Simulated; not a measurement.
# What HF and r²SCAN cost for AlSiNH3Br

AlSiNH3Br (SMILES N=[Si+][AlH2-][Br]) has 7 atoms, and is taken here as neutral and with spin multiplicity 1. A run at the r²SCAN-D4/def2-SVP level (97 basis functions) needed 7.8 s, on 1 thread of an AMD EPYC (Zen 3). Every run below took under ten seconds.

Neighbour distances include: Al–Br 2.28 Å, Al–Si 2.53 Å, Si–N 1.58 Å, Al–H 1.56 Å. Single points, computed with an electronic-structure code. Each run used 1 thread of an AMD EPYC (Zen 3).

| Method | Basis | Energy (hartree) | HOMO–LUMO gap (eV) | Wall time | Notes |
| --- | --- | --- | --- | --- | --- |
| r²SCAN-D4 | def2-SVP (97 functions) | −3162.03726 | 3.38 | 7.8 s | no search from other starts |
| HF | STO-3G (44 functions) | −3124.76077 | – | 1.3 s |  |

No cost ratio is given, since the runs differ in settings.

The r²SCAN-D4/def2-SVP run was launched with `dft run input.yaml --threads 1 --pin off --max-ram 2610MiB --events-out events.jsonl --progress --plain --runs-dir runs`.

Each time is the wall time of a single run on a shared host, where other jobs can slow it. The times of the program are those of a development build of December 2026. Unless noted, its times include a search for a lower state from other starts. Results belong to these settings; their convergence is not shown here.
